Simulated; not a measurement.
# The cost of calculations on C22H29IO

C22H29IO has 53 atoms, and is taken here with a charge of +1 and with spin multiplicity 2. A run at the B3LYP-D4/def2-SVP level (493 basis functions) needed 89 s, on 8 threads of an AMD EPYC, building on an earlier run. Every run below took under five minutes.

Neighbour distances: C–I 2.12 Å, C–O 1.37 to 1.46 Å, C–C 1.40 to 1.55 Å, C–H 1.10 to 1.11 Å. Single points, computed with an electronic-structure code. Settings: def2-SVP (493 functions); unrestricted; no search from other starts; density fitting; core potential. Hardware for each run: 8 threads of an AMD EPYC.

| Method | Energy (hartree) | Wall time | Notes |
| --- | --- | --- | --- |
| PBE-D4 | −1226.62947 | 34 s | started from an earlier run |
| B3LYP-D4 | −1227.98810 | 89 s | started from an earlier run |
| PBE0-D4 | −1226.75655 | 1.9 min |  |

No ratio to PBE-D4 is drawn for B3LYP-D4 or PBE0-D4, because of different settings or a start from an earlier run.

The B3LYP-D4 run was launched with `dft run in.yaml --threads 8 --pin off --events-out ev --progress --plain --max-ram 19148MiB`.

Each time is the wall time of a single run on a host shared with other jobs, which makes it rough. The program was a development build of December 2026, and later builds may differ in speed. The results hold for the settings shown, and need not be converged.
